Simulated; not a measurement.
# The cost of calculations on C2H7CaSn

C2H7CaSn has 11 atoms, and is taken here with a charge of +1 and with spin multiplicity 1. A run at the r²SCAN-D4/def2-SVP level (113 basis functions) took 3.0 s, on 2 threads of an Arm Neoverse V1. Every run below took under ten seconds.

Neighbour distances include: Ca–Sn 2.78 Å, Sn–C 2.23 Å, C–C 1.52 Å, Sn–H 1.72 Å. Single points, run with an electronic-structure code. Each run used 2 threads of an Arm Neoverse V1.

| Method | Basis | Energy (hartree) | Wall time | Notes |
| --- | --- | --- | --- | --- |
| r²SCAN-D4 | def2-SVP (113 functions) | −971.89991 | 3.0 s | no search from other starts; core potential |
| HF | STO-3G (57 functions) | −6712.03011 | 0.83 s |  |

No cost ratio is given, since the runs differ in settings.

The r²SCAN-D4/def2-SVP run was launched with `dft run input.yaml --threads 2 --pin off --max-ram 4350MiB --events-out events.jsonl --progress --plain --runs-dir runs`.

Times are wall-clock times, each measured once on a shared host, where other jobs can slow it. The program was a development build of December 2026, and later builds may differ in speed. Unless noted, its times include a search for a lower state from other starts. Results belong to these settings; their convergence is not shown here.
